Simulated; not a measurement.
# What r²SCAN and CCSD(T) cost for C5H4F2

C5H4F2 (SMILES C=C1C=C(F)C1F) has 11 atoms, and is taken here as neutral and with spin multiplicity 1. A run at the CCSD(T)/def2-SVP level (118 basis functions) finished in 22 s, on 2 threads of an Intel Xeon at 2.7 GHz.

Neighbour distances: C–F 1.32 to 1.37 Å, C–C 1.33 to 1.54 Å, C–H 1.09 to 1.10 Å. Single points, run with an electronic-structure code. Each one ran with 2 threads of an Intel Xeon at 2.7 GHz.
- MP2 (def2-TZVPP, 273 functions; 7 frozen orbitals): 13 s; energy −391.88575 hartree, correlation energy −1.27526 hartree
- CCSD(T) (def2-SVP, 118 functions; 7 frozen orbitals): 22 s; energy −391.23077 hartree, correlation energy −1.08631 hartree

No cost ratio is given, since the runs differ in settings.

Another geometry was used too. Neighbour distances: C–F 1.33 to 1.37 Å, C–C 1.32 to 1.53 Å, C–H 1.07 to 1.09 Å. Single point, run with an electronic-structure code. Settings: def2-SVP (118 functions); no search from other starts. r²SCAN-D4 took 2.0 s on 2 threads of an Intel Xeon at 2.7 GHz. Result: energy −392.03402 hartree.

The CCSD(T)/def2-SVP run was launched with `dft run input.yaml --threads 2 --pin off --max-ram 4350MiB --events-out events.jsonl --progress --plain --runs-dir runs`.

Times are wall-clock times, each measured once on a shared host, where other jobs can slow it. The times of the program are those of a development build of December 2026. Unless noted, its times include a search for a lower state from other starts. Results belong to these settings; their convergence is not shown here.
